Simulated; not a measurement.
# How long does PBE0 take for Ag2H3?

Ag2H3 has 5 atoms, and is taken here as neutral and with spin multiplicity 2. A run at the PBE0-D4/def2-TZVPD level (107 basis functions) took 2.4 s, on 4 threads of an Arm Neoverse V1. Every run below took under ten seconds.

Neighbour distances: Ag–Ag 2.83 Å, Ag–H 1.65 to 1.76 Å. Single points, computed with an electronic-structure code. Settings: def2-TZVPD (107 functions); unrestricted; core potential. Each run used 4 threads of an Arm Neoverse V1.
- PBE-D4 (no search from other starts; started from an earlier run): 1.6 s; energy −295.73493 hartree
- r²SCAN-D4 (no search from other starts; started from an earlier run): 3.6 s; energy −295.80867 hartree
- PBE0-D4: 2.4 s; energy −295.68084 hartree

No ratio to PBE-D4 is drawn for r²SCAN-D4 or PBE0-D4, because of different settings or a start from an earlier run.

The PBE0-D4 run was launched with `dft run in.yaml --threads 4 --pin off --events-out ev --progress --plain --max-ram 3916MiB`.

Times are wall-clock times, each measured once on a host shared with other jobs, which makes it rough. The program was a development build of December 2026, and later builds may differ in speed. Unless noted, its times include a search for a lower state from other starts. The results hold for the settings shown, and need not be converged.
